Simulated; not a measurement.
# How long does CCSD(T) take for Cs6?

Cs6 has 6 atoms, and is taken here as neutral and with spin multiplicity 1. A run at the CCSD(T)/def2-SVP level (144 basis functions) took 81 s, on 4 threads of an Arm Neoverse V2, building on an earlier run. Every run below took under five minutes.

Neighbour distances: Cs–Cs 4.86 to 5.81 Å. Single points, run with an electronic-structure code. Settings: no search from other starts; core potential; started from an earlier run. Each run used 4 threads of an Arm Neoverse V2.

| Method | Basis | Energy (hartree) | Correlation energy (hartree) | HOMO–LUMO gap (eV) | Dipole (D) | Wall time | Notes |
| --- | --- | --- | --- | --- | --- | --- | --- |
| LDA | def2-TZVP (174 functions) | −120.50751 | – | 0.24 | – | 1.9 s |  |
| PBE | def2-TZVP (174 functions) | −120.95155 | – | 0.24 | 3.15 | 4.4 s | also forces |
| B97M-V | def2-TZVP (174 functions) | −120.99344 | – | 0.16 | – | 29 s |  |
| r²SCAN | def2-TZVP (174 functions) | −120.93943 | – | 0.30 | – | 9.0 s |  |
| PBE0 | def2-TZVP (174 functions) | −120.89905 | – | 0.78 | – | 4.5 s |  |
| CCSD(T) | def2-SVP (144 functions) | −119.45521 | −0.34374 | – | – | 81 s | no frozen orbitals |

No ratio to PBE/def2-TZVP is drawn for the higher levels, since the runs differ in settings.

The CCSD(T)/def2-SVP run was launched with `dft run in.yaml --threads 4 --pin off --events-out ev --progress --plain --max-ram 3916MiB`.

Times are wall-clock times, each measured once on a shared host, where other jobs can slow it. The program was a development build of December 2026, and later builds may differ in speed. The results hold for the settings shown, and need not be converged.
